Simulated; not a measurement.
# How long does CCSD(T) take for B2H2F?

B2H2F (SMILES [BH2-]=BF) has 5 atoms, and is taken here with a charge of −1 and with spin multiplicity 1. A run at the CCSD(T)/def2-TZVPPD level (148 basis functions) finished in 11 s, on 2 threads of an Arm Neoverse V1. Every run below took under a minute.

Neighbour distances: B–F 1.33 Å, B–B 1.52 Å, B–H 1.21 Å. Single points, run with an electronic-structure code. Each run used 2 threads of an Arm Neoverse V1.
- PBE0 (def2-TZVPD, 132 functions; also forces): 1.3 s; energy −150.62731 hartree, HOMO–LUMO gap 2.53 eV
- CCSD(T) (def2-TZVPPD, 148 functions; 3 frozen orbitals): 11 s; energy −150.50831 hartree, correlation energy −0.51389 hartree

No ratio is drawn from the two times, since the runs differ in settings. The highest filled level lies above zero in at least one run, where the extra charge is then held only by the finite basis.

Another geometry was used too. Neighbour distances: B–F 1.41 Å, B–B 1.48 Å, B–H 1.24 Å. Single point, computed with an electronic-structure code. Settings: def2-SVPD (79 functions); no search from other starts. r²SCAN-D4 took 0.82 s on 2 threads of an Arm Neoverse V1. Result: energy −150.53627 hartree.

The CCSD(T)/def2-TZVPPD run was launched with `dft run input.yaml --threads 2 --pin off --max-ram 4350MiB --events-out events.jsonl --progress --plain --runs-dir runs`.

Each time is the wall time of a single run on a host shared with other jobs, which makes it rough. The times of the program are those of a development build of December 2026. Unless noted, its times include a search for a lower state from other starts. The results hold for the settings shown, and need not be converged.
